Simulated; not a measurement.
# Timings for C3H4BeO: HF and r²SCAN

C3H4BeO has 9 atoms, and is taken here as neutral and with spin multiplicity 1. A run at the r²SCAN-D4/def2-SVP level (85 basis functions) finished in 2.5 s, on 1 thread of an Arm Neoverse V1. Every run below took under ten seconds.

Neighbour distances include: C–O 1.32 Å, C–C 1.30 to 1.33 Å, Be–O 1.50 Å, Be–C 1.88 to 2.04 Å. Single points, run with an electronic-structure code. Hardware for each run: 1 thread of an Arm Neoverse V1.
- r²SCAN-D4 (def2-SVP, 85 functions; no search from other starts): 2.5 s; energy −206.35976 hartree
- HF (STO-3G, 29 functions): 0.16 s; energy −202.74537 hartree

No cost ratio is given, since the runs differ in settings.

The r²SCAN-D4/def2-SVP run was launched with `dft run input.yaml --threads 1 --pin off --max-ram 2610MiB --events-out events.jsonl --progress --plain --runs-dir runs`.

Times are wall-clock times, each measured once on a host shared with other jobs, which makes it rough. The times of the program are those of a development build of December 2026. Unless noted, its times include a search for a lower state from other starts. The results hold for the settings shown, and need not be converged.
